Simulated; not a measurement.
# GeSi2H5F2 at 2 levels of theory: results, times and hardware

GeSi2H5F2 (SMILES F[SiH2][GeH]([F])[SiH2+]) has 10 atoms, and is taken here with a charge of +1 and with spin multiplicity 1. A run at the r²SCAN-D4/def2-SVP level (121 basis functions) needed 2.7 s, on 2 threads of an Arm Neoverse V2. Every run below took under ten seconds.

Neighbour distances include: Ge–Si 2.47 to 2.48 Å, Ge–F 1.79 Å, Si–F 1.60 Å, Ge–H 1.56 Å. Single points, computed with an electronic-structure code. Each one ran with 2 threads of an Arm Neoverse V2.

| Method | Basis | Energy (hartree) | HOMO–LUMO gap (eV) | Wall time | Notes |
| --- | --- | --- | --- | --- | --- |
| r²SCAN-D4 | def2-SVP (121 functions) | −2857.67385 | 2.36 | 2.7 s | no search from other starts |
| HF | STO-3G (51 functions) | −2821.76494 | – | 0.28 s |  |

No ratio is drawn from the two times, since the runs differ in settings.

The r²SCAN-D4/def2-SVP run was launched with `dft run input.yaml --threads 2 --pin off --max-ram 4350MiB --events-out events.jsonl --progress --plain --runs-dir runs`.

Each time is the wall time of a single run on a host shared with other jobs, which makes it rough. The program was a development build of December 2026, and later builds may differ in speed. Unless noted, its times include a search for a lower state from other starts. The results hold for the settings shown, and need not be converged.
